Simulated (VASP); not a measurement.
Timings for CdSb2O4: PBE and r²SCAN

The system is a crystal of composition CdSb2O4. A run at the r²SCAN level (14 atoms, 6×4×8 k mesh) finished in 6.8 min in VASP, with 8 MPI ranks on an Intel Xeon 6975P-C (Granite Rapids).

Cell: 14 atoms, space group Pbam, edges of 7.103, 10.064 and 3.399 Å, angles of 90°, 17.36 Å³ per atom. Single points with forces and stress, run with VASP 6.6.1. Settings: plane waves to 520 eV with PAW (Cd, O, Sb); no spin polarisation.

Method  k mesh  Gap (eV)  Pressure (GPa)  Largest force (eV/Å)  Wall time  Hardware
PBE     3×2×5   2.28      0.0             0.024                 34 s       1 MPI rank, Intel Xeon 6975P-C (Granite Rapids)
r²SCAN  6×4×8   2.58      −4.3            0.526                 6.8 min    8 MPI ranks, Intel Xeon 6975P-C (Granite Rapids)

No ratio is drawn from the two times, since the runs differ in hardware and settings.

The r²SCAN run was launched with:
    mpirun -np 8 vasp_std > vasp.out

Times are wall-clock times, each measured once on a shared host, where other jobs can slow it. Gaps are read on the k mesh, which can miss the band edges. Results belong to these settings; their convergence is not shown here.
